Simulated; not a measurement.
# The cost of calculations on C5H3ClN2O

C5H3ClN2O (SMILES O=Cc1cnc(Cl)cn1) has 12 atoms, and is taken here as neutral and with spin multiplicity 1. A run at the CCSD(T)/def2-SVP level (145 basis functions) needed 1.8 min, on 2 threads of an Intel Xeon at 2.5 GHz (Skylake/Cascade Lake). Every run below took under five minutes.

Neighbour distances include: C–Cl 1.72 Å, C–O 1.20 Å, C–N 1.32 to 1.34 Å, C–C 1.40 to 1.49 Å. Single points, run with an electronic-structure code. Each run used 2 threads of an Intel Xeon at 2.5 GHz (Skylake/Cascade Lake).

| Method | Basis | Energy (hartree) | Correlation energy (hartree) | Wall time | Notes |
| --- | --- | --- | --- | --- | --- |
| MP2 | def2-TZVPP (332 functions) | −836.04887 | −1.57272 | 56 s | 13 frozen orbitals |
| CCSD(T) | def2-SVP (145 functions) | −835.24079 | −1.35273 | 1.8 min | 13 frozen orbitals |

No ratio is drawn from the two times, since the runs differ in settings.

Another geometry was used too. Neighbour distances include: C–Cl 1.71 Å, C–O 1.20 Å, C–N 1.31 to 1.34 Å, C–C 1.40 to 1.48 Å. Single point, run with an electronic-structure code. Settings: def2-SVP (145 functions); no search from other starts. r²SCAN-D4 took 7.5 s on 2 threads of an Intel Xeon at 2.5 GHz (Skylake/Cascade Lake). Result: energy −836.58614 hartree, HOMO–LUMO gap 2.93 eV.

The CCSD(T)/def2-SVP run was launched with `dft run input.yaml --threads 2 --pin off --max-ram 5220MiB --events-out events.jsonl --progress --plain --runs-dir runs`.

Times are wall-clock times, each measured once on a shared host, where other jobs can slow it. The times of the program are those of a development build of December 2026. Unless noted, its times include a search for a lower state from other starts. The results hold for the settings shown, and need not be converged.
